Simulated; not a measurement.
# C4H6ClN: results and run times by method

C4H6ClN (SMILES CC=NC=CCl) has 12 atoms, and is taken here as neutral and with spin multiplicity 1. A run at the CCSD(T)/def2-TZVPP level (281 basis functions) took 4.5 min, on 4 threads of an Arm Neoverse V2.

Neighbour distances: C–Cl 1.71 Å, C–N 1.27 to 1.38 Å, C–C 1.33 to 1.49 Å, C–H 1.08 to 1.09 Å. Single points, run with an electronic-structure code. Each run used 4 threads of an Arm Neoverse V2.

| Method | Basis | Energy (hartree) | Correlation energy (hartree) | HOMO–LUMO gap (eV) | Dipole (D) | Wall time | Notes |
| --- | --- | --- | --- | --- | --- | --- | --- |
| LDA | def2-TZVPP (281 functions) | −667.65715 | – | 3.67 | – | 1.5 s |  |
| BLYP-D4 | def2-TZVPP (281 functions) | −670.97252 | – | 3.70 | – | 2.3 s |  |
| B97M-V | def2-TZVPP (281 functions) | −670.91736 | – | 4.14 | – | 9.0 s |  |
| r²SCAN-D4 | def2-TZVPP (281 functions) | −670.88540 | – | 4.02 | 2.44 | 4.8 s | also forces |
| HSE06-D4 | def2-TZVPP (281 functions) | −670.62132 | – | 4.89 | – | 3.6 s |  |
| LC-ωPBE | def2-TZVPP (281 functions) | −670.76298 | – | 10.38 | – | 2.7 s |  |
| PBE0-D4 | def2-TZVPP (281 functions) | −670.64129 | – | 5.65 | – | 3.3 s |  |
| B2PLYP | def2-TZVPP (281 functions) | −670.72362 | – | – | – | 6.5 s | 10 frozen orbitals |
| MP2 | def2-QZVPP (535 functions) | −670.09591 | −1.11374 | – | – | 31 s | 10 frozen orbitals |
| RPA@PBE | def2-TZVPP (281 functions) | −670.58267 | −1.68747 | – | – | 7.0 s | 10 frozen orbitals |
| CCSD(T) | def2-TZVPP (281 functions) | −670.09730 | −1.13723 | – | – | 4.5 min | 10 frozen orbitals |

On like hardware and at like settings, B2PLYP/def2-TZVPP took about 4.5 times as long as LDA/def2-TZVPP, RPA@PBE/def2-TZVPP about 4.8 times and CCSD(T)/def2-TZVPP about 190 times. No ratio to LDA/def2-TZVPP is drawn for r²SCAN-D4/def2-TZVPP or MP2/def2-QZVPP, since the runs differ in settings.

Neighbour distances at the start: C–Cl 1.73 Å, C–N 1.29 to 1.38 Å, C–C 1.36 to 1.50 Å, C–H 1.10 to 1.11 Å. Geometry optimisations, computed with an electronic-structure code.

| Method | Basis | Energy (hartree) | Dipole (D) | Wall time | Hardware |
| --- | --- | --- | --- | --- | --- |
| PBE-D4 | def2-SVP (118 functions) | −670.19643 | 2.10 | 55 s | 1 thread, Arm Neoverse V1 |
| r²SCAN-D4 | def2-SVP (118 functions) | −670.48888 | 2.33 | 2.7 min | 1 thread, Arm Neoverse V1 |
| PBE0-D4 | def2-TZVP (228 functions) | −670.63912 | 2.53 | 28 s | 4 threads, Arm Neoverse V2 |

No ratio to PBE-D4/def2-SVP is drawn for r²SCAN-D4/def2-SVP or PBE0-D4/def2-TZVP, because of different hardware or settings or possibly different numbers of steps.

The r²SCAN-D4/def2-SVP run was launched with `dft run input.yaml --threads 1 --pin off --max-ram 2560MiB --backend cpu --events-out ev --progress --plain --runs-dir out`.

Times are wall-clock times, each measured once on a host shared with other jobs, which makes it rough. The program was a development build of December 2026, and later builds may differ in speed. Unless noted, its times include a search for a lower state from other starts. Results belong to these settings; their convergence is not shown here.
